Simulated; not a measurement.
Timings for Si20C23H6O: PBE, HSE06 and more

The system is a slab of composition Si20C23H6O. A run at the HSE06-D3(BJ) level (50 atoms, 3×2×1 k mesh) took 4.8 min, on 8 threads of an Arm Neoverse V2. Every run below took under five minutes.

Cell: 50 atoms, edges of 6.166, 8.720 and 21.666 Å, angles of 90°. Single points, computed with an electronic-structure code. Settings: a 3×2×1 k mesh; no spin polarisation. Each run used 8 threads of an Arm Neoverse V2.

Method        Basis        Gap (eV)  Largest force (eV/Å)  Wall time  Notes
PBE           PAW, 420 eV  0.01      3.290                 11 s       also forces
PBEsol        PAW, 420 eV  none      3.350                 12 s       also forces
r²SCAN        PAW, 500 eV  0.11      3.791                 25 s       also forces
HSE06-D3(BJ)  PAW, 420 eV  0.57      –                     4.8 min

No ratio to PBE is drawn for r²SCAN or HSE06-D3(BJ), since the runs differ in settings. From PBE to HSE06-D3(BJ) the gap goes from 0.01 to 0.57 eV. The forces show that the atoms are well away from equilibrium.

The HSE06-D3(BJ) run was launched with:
    dft run input.yaml --threads 8 --pin off --max-ram 15360MiB --backend cpu --events-out ev --progress --plain --runs-dir out

Times are wall-clock times, each measured once on a shared host, where other jobs can slow it. The times of the program are those of a development build of December 2026. Gaps lie between the cell's highest filled and lowest empty level on the k mesh. The results hold for the settings shown, and need not be converged.
